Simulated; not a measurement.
# CH3BeN at 2 levels of theory: results, times and hardware

CH3BeN has 6 atoms, and is taken here as neutral and with spin multiplicity 1. A run at the r²SCAN-D4/def2-SVP level (52 basis functions) needed 1.9 s, on 1 thread of an Arm Neoverse N1.

Neighbour distances: C–N 1.16 Å, Be–C 1.84 Å, N–H 1.00 Å, Be–H 1.30 Å. Single points, run with an electronic-structure code. Each one ran with 1 thread of an Arm Neoverse N1.
- r²SCAN-D4 (def2-SVP, 52 functions; no search from other starts): 1.9 s; energy −109.16040 hartree, HOMO–LUMO gap 4.04 eV
- HF (STO-3G, 18 functions): 0.14 s; energy −107.23192 hartree

No ratio is drawn from the two times, since the runs differ in settings.

The r²SCAN-D4/def2-SVP run was launched with `dft run input.yaml --threads 1 --pin off --max-ram 2610MiB --events-out events.jsonl --progress --plain --runs-dir runs`.

Times are wall-clock times, each measured once on a shared host, where other jobs can slow it. The program was a development build of December 2026, and later builds may differ in speed. Unless noted, its times include a search for a lower state from other starts. The results hold for the settings shown, and need not be converged.
